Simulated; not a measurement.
What PBE and CCSD(T) cost for AlSiH8O3

AlSiH8O3 has 13 atoms, and is taken here as neutral and with spin multiplicity 2. A run at the CCSD(T)/def2-TZVPP level (289 basis functions) finished in 25 s, on one NVIDIA H100 GPU and 4 threads of an AMD EPYC 7R13 (Zen 3). Every run below took under a minute.

Neighbour distances include: Si–O 1.66 Å, Al–O 1.83 to 1.87 Å, Si–H 1.48 to 1.49 Å, Al–H 1.61 Å. No bond of normal length joins AlSiH5O2 and H3O, which come within 1.23 Å. The geometry comes from a search for a transition state. Single points, run with an electronic-structure code. Settings: unrestricted.

Method     Basis                       Energy (hartree)  Correlation energy (hartree)  Wall time  Hardware                                            Notes
BLYP-D4    def2-TZVPP (289 functions)  −762.57766        –                             3.6 s      4 threads, AMD EPYC 7R13 (Zen 3)
PBE-D4     def2-TZVPP (289 functions)  −762.07693        –                             3.7 s      4 threads, AMD EPYC 7R13 (Zen 3)
B97M-V     def2-TZVPP (289 functions)  −762.39529        –                             12 s       4 threads, AMD EPYC 7R13 (Zen 3)
r²SCAN-D4  def2-TZVPP (289 functions)  −762.44804        –                             6.5 s      4 threads, AMD EPYC 7R13 (Zen 3)
HF         STO-3G (41 functions)       −750.78844        –                             0.20 s     4 threads, AMD EPYC 7R13 (Zen 3)
B3LYP-D4   def2-TZVPP (289 functions)  −762.67485        –                             7.0 s      4 threads, AMD EPYC 7R13 (Zen 3)
PBE0-D4    def2-TZVPP (289 functions)  −762.12972        –                             7.5 s      4 threads, AMD EPYC 7R13 (Zen 3)
ωB97M-V    def2-TZVPP (289 functions)  −762.47543        –                             15 s       4 threads, AMD EPYC 7R13 (Zen 3)
PBE-QIDH   def2-TZVPP (289 functions)  −761.92441        –                             9.0 s      4 threads, AMD EPYC 7R13 (Zen 3)                    13 frozen orbitals
MP2        def2-QZVPP (551 functions)  −761.37407        −1.04921                      16 s       1 × NVIDIA H100 + 4 threads, AMD EPYC 7R13 (Zen 3)  13 frozen orbitals
RPA@PBE    def2-TZVPP (289 functions)  −761.81156        −1.58900                      9.5 s      4 threads, AMD EPYC 7R13 (Zen 3)                    13 frozen orbitals
CCSD(T)    def2-TZVPP (289 functions)  −761.34025        −1.04362                      25 s       1 × NVIDIA H100 + 4 threads, AMD EPYC 7R13 (Zen 3)  13 frozen orbitals

No ratio to PBE-D4/def2-TZVPP is drawn for the higher levels, because of different hardware or settings or searches for a lower state.

Neighbour distances at the start include: Si–O 1.62 Å, Al–O 1.77 to 1.91 Å, Si–H 1.48 to 1.49 Å, Al–H 1.62 Å. No bond of normal length joins AlSiH6O2 and H2O, which come within 1.37 Å. Geometry optimisation, computed with an electronic-structure code. Settings: def2-TZVP (215 functions); unrestricted. PBE0-D4 took 58 s on one NVIDIA H100 GPU and 4 threads of an AMD EPYC 7R13 (Zen 3). Result: energy −762.13390 hartree, dipole 3.62 D.

The CCSD(T)/def2-TZVPP run was launched with:
    dft run in.yaml --threads 4 --pin off --events-out ev --progress --plain --max-ram 66560MiB --backend cuda --devices 0, --max-vram 37GiB

Each time is the wall time of a single run on a host shared with other jobs, which makes it rough. Other jobs may have used the GPU too. The program was a development build of December 2026, and later builds may differ in speed. Unless noted, its times include a search for a lower state from other starts. Results belong to these settings; their convergence is not shown here.
